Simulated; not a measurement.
# C3H5O at 6 levels of theory: results, times and hardware

C3H5O has 9 atoms, and is taken here with a charge of +1 and with spin multiplicity 1. A run at the CCSD(T)/def2-TZVPP level (194 basis functions) took 68 s, on 2 threads of an Arm Neoverse V1. Every run below took under five minutes.

Neighbour distances: C–C 1.23 to 1.33 Å, O–H 0.96 Å, C–H 1.09 to 1.12 Å. No bond of normal length joins C3H3 and H2O, which come within 1.66 Å. Single points, run with an electronic-structure code. Settings: def2-TZVPP (194 functions). Each one ran with 2 threads of an Arm Neoverse V1.

| Method | Energy (hartree) | Correlation energy (hartree) | HOMO–LUMO gap (eV) | Wall time | Notes |
| --- | --- | --- | --- | --- | --- |
| PBE-D4 | −191.98311 | – | – | 1.9 s |  |
| r²SCAN-D4 | −192.10316 | – | – | 4.3 s |  |
| B3LYP-D4 | −192.23244 | – | – | 2.9 s |  |
| PBE0-D4 | −191.98686 | – | 3.59 | 2.8 s |  |
| ωB97M-V | −192.13398 | – | – | 7.0 s |  |
| CCSD(T) | −191.82814 | −0.75182 | – | 68 s | 4 frozen orbitals |

On like hardware and at like settings, r²SCAN-D4 took about 2.2 times as long as PBE-D4, ωB97M-V about 3.6 times and CCSD(T) about 35 times.

The CCSD(T) run was launched with `dft run in.yaml --threads 2 --pin off --events-out ev --progress --plain --max-ram 4352MiB`.

Times are wall-clock times, each measured once on a shared host, where other jobs can slow it. The program was a development build of December 2026, and later builds may differ in speed. Unless noted, its times include a search for a lower state from other starts. The results hold for the settings shown, and need not be converged.
